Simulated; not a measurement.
# Timings for GaSiNH5F3: r²SCAN and PBE0

GaSiNH5F3 (SMILES [F][GaH2-][NH2+][SiH](F)F) has 11 atoms, and is taken here as neutral and with spin multiplicity 3, which need not be its ground state. A run at the PBE0/def2-SVPD level (191 basis functions) needed 57 s, on 2 threads of an Arm Neoverse N1. Every run below took under a minute.

Neighbour distances include: Ga–F 1.80 Å, Ga–N 2.18 Å, Si–F 1.60 to 1.61 Å, Si–N 1.75 Å. Single point, run with an electronic-structure code. Settings: def2-SVPD (191 functions); unrestricted. PBE0 took 57 s on 2 threads of an Arm Neoverse N1. Result: energy −2570.29071 hartree.

Another geometry was used too. Neighbour distances include: Ga–F 1.76 Å, Ga–N 2.21 Å, Si–F 1.59 to 1.60 Å, Si–N 1.76 Å. Single point, run with an electronic-structure code. Settings: def2-SVP (131 functions); unrestricted; no search from other starts. r²SCAN-D4 took 13 s on 2 threads of an Arm Neoverse N1. Result: energy −2570.79299 hartree.

The PBE0/def2-SVPD run was launched with `dft run input.yaml --threads 2 --pin off --max-ram 6090MiB --events-out events.jsonl --progress --plain --runs-dir runs`.

Each time is the wall time of a single run on a shared host, where other jobs can slow it. The times of the program are those of a development build of December 2026. Unless noted, its times include a search for a lower state from other starts. The results hold for the settings shown, and need not be converged.
